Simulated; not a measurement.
# The cost of calculations on CH6Al2O

CH6Al2O has 10 atoms, and is taken here as neutral and with spin multiplicity 1. A run at the r²SCAN-D4/def2-SVP level (94 basis functions) needed 1.5 s, on 2 threads of an Arm Neoverse V2. Every run below took under ten seconds.

Neighbour distances include: Al–Al 2.70 Å, Al–O 1.65 Å, Al–C 1.91 to 1.98 Å, Al–H 1.57 Å. No bond of normal length joins CH4Al2O, H and H, which come within 0.83 Å. Single points, computed with an electronic-structure code. Each one ran with 2 threads of an Arm Neoverse V2.

| Method | Basis | Energy (hartree) | Wall time | Notes |
| --- | --- | --- | --- | --- |
| r²SCAN-D4 | def2-SVP (94 functions) | −601.35308 | 1.5 s | no search from other starts |
| HF | STO-3G (34 functions) | −592.54881 | 0.12 s |  |

No cost ratio is given, since the runs differ in settings.

The r²SCAN-D4/def2-SVP run was launched with `dft run input.yaml --threads 2 --pin off --max-ram 4350MiB --events-out events.jsonl --progress --plain --runs-dir runs`.

Times are wall-clock times, each measured once on a host shared with other jobs, which makes it rough. The program was a development build of December 2026, and later builds may differ in speed. Unless noted, its times include a search for a lower state from other starts. Results belong to these settings; their convergence is not shown here.
